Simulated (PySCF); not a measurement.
# Timings for C5H9ClSi: ωB97X-D and PBE0

C5H9ClSi (SMILES ClCC1C=CC[SiH2]1) has 16 atoms, and is taken here as neutral and with spin multiplicity 1. An NMR calculation at the PBE0/pcSseg-1 level (178 basis functions) needed 43 s in PySCF, on 1 thread of an Intel Xeon Platinum 8259CL (Cascade Lake). Every run below took under a minute.

Neighbour distances include: C–Cl 1.80 Å, Si–C 1.89 to 1.92 Å, C–C 1.34 to 1.52 Å, Si–H 1.49 to 1.50 Å. NMR calculations, computed with PySCF 2.14.0 (with in-house routines). Settings: pcSseg-1 (178 functions); density fitting. Each run used 1 thread of an Intel Xeon Platinum 8259CL (Cascade Lake).

| Method | Mean C shielding (ppm) | Mean H shielding (ppm) | HOMO–LUMO gap (eV) | Wall time | Notes |
| --- | --- | --- | --- | --- | --- |
| PBE0 | 106.2 | 27.51 | 7.36 | 43 s | also field gradients and fields on a grid |
| ωB97X-D | 106.9 | 27.70 | 11.00 | 39 s |  |

No ratio is drawn from the two times, since the runs differ in settings.

Each time is the wall time of a single run on a shared host, where other jobs can slow it. Results belong to these settings; their convergence is not shown here.
